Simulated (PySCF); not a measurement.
# CsB2H4O: results and run times by method

CsB2H4O has 8 atoms, and is taken here with a charge of +1 and with spin multiplicity 1. A run at the ωB97X-D3(BJ)/def2-TZVP level (146 basis functions) needed 3.3 s in PySCF, on 1 thread of an Arm Neoverse V2. Every run below took under ten seconds.

Neighbour distances: Cs–B 3.67 Å, B–O 1.31 to 1.35 Å, Cs–H 3.15 to 3.36 Å, B–H 1.20 to 1.22 Å. Single points, run with PySCF 2.14.0 (with in-house routines). Settings: density fitting; core potential. Hardware for each run: 1 thread of an Arm Neoverse V2.
- r²SCAN-D3(BJ) (def2-SV(P), 74 functions): 5.6 s; energy −147.21083 hartree, HOMO–LUMO gap 5.72 eV
- ωB97X-D3(BJ) (def2-TZVP, 146 functions): 3.3 s; energy −147.51136 hartree, HOMO–LUMO gap 10.88 eV

No cost ratio is given, since the runs differ in settings.

Each time is the wall time of a single run on a host shared with other jobs, which makes it rough. The results hold for the settings shown, and need not be converged.
